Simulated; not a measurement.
# C4H6O3: results and run times by method

C4H6O3 has 13 atoms, and is taken here with a charge of +1 and with spin multiplicity 2. A run at the CCSD(T)/def2-TZVPP level (301 basis functions) took 51 s, on one NVIDIA H100 GPU and 2 threads of an AMD EPYC 7R13 (Zen 3). Every run below took under a minute.

Neighbour distances: C–O 1.18 to 1.43 Å, C–C 1.50 to 1.52 Å, C–H 1.09 to 1.10 Å. Single points, computed with an electronic-structure code. Settings: unrestricted. Each one ran with one NVIDIA H100 GPU and 2 threads of an AMD EPYC 7R13 (Zen 3).

| Method | Basis | Energy (hartree) | Correlation energy (hartree) | Wall time | Notes |
| --- | --- | --- | --- | --- | --- |
| PBE-D4 | def2-TZVPP (301 functions) | −381.07683 | – | 14 s |  |
| r²SCAN-D4 | def2-TZVPP (301 functions) | −381.29830 | – | 14 s |  |
| B3LYP-D4 | def2-TZVPP (301 functions) | −381.49815 | – | 11 s |  |
| PBE0-D4 | def2-TZVPP (301 functions) | −381.06892 | – | 10 s |  |
| ωB97M-V | def2-TZVPP (301 functions) | −381.34948 | – | 13 s |  |
| B2PLYP | def2-TZVPP (301 functions) | −381.19146 | – | 11 s | 7 frozen orbitals |
| MP2 | def2-QZVPP (579 functions) | −380.76316 | −1.36496 | 23 s | 7 frozen orbitals |
| CCSD(T) | def2-TZVPP (301 functions) | −380.75127 | −1.37012 | 51 s | 7 frozen orbitals |

No ratio to PBE-D4/def2-TZVPP is drawn for the higher levels, because of different settings or searches for a lower state. A busy host probably lengthened the runs of PBE-D4/def2-TZVPP and B2PLYP/def2-TZVPP.

The CCSD(T)/def2-TZVPP run was launched with `dft run in.yaml --threads 2 --pin off --events-out ev --progress --plain --max-ram 32768MiB --backend cuda --devices 0, --max-vram 18GiB`.

Each time is the wall time of a single run on a shared host, where other jobs can slow it. Other jobs may have used the GPU too. The times of the program are those of a development build of December 2026. Unless noted, its times include a search for a lower state from other starts. The results hold for the settings shown, and need not be converged.
